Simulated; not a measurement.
GaAlSiH4O: results and run times by method

GaAlSiH4O has 8 atoms, and is taken here as neutral and with spin multiplicity 1. A run at the CCSD(T)/def2-SVP level (102 basis functions) finished in 3.9 s, on 2 threads of an Intel Xeon 6975P-C (Granite Rapids). Every run below took under ten seconds.

Neighbour distances include: Ga–Al 2.60 Å, Ga–O 2.33 Å, Si–O 1.66 Å, Al–O 1.81 Å. Single points, computed with an electronic-structure code. Each one ran with 2 threads of an Intel Xeon 6975P-C (Granite Rapids).

Method   Basis                       Energy (hartree)  Correlation energy (hartree)  HOMO–LUMO gap (eV)  Dipole (D)  Wall time  Notes
PBE0     def2-TZVPD (216 functions)  −2533.91245       –                             4.26                0.85        5.4 s      also forces
MP2      def2-TZVPP (219 functions)  −2532.02418       −0.64593                      –                   –           4.2 s      20 frozen orbitals
CCSD(T)  def2-SVP (102 functions)    −2531.44176       −0.59649                      –                   –           3.9 s      20 frozen orbitals

No ratio to PBE0/def2-TZVPD is drawn for MP2/def2-TZVPP or CCSD(T)/def2-SVP, since the runs differ in settings.

The CCSD(T)/def2-SVP run was launched with:
    dft run input.yaml --threads 2 --pin off --max-ram 4350MiB --events-out events.jsonl --progress --plain --runs-dir runs

Times are wall-clock times, each measured once on a shared host, where other jobs can slow it. The times of the program are those of a development build of December 2026. Unless noted, its times include a search for a lower state from other starts. Results belong to these settings; their convergence is not shown here.
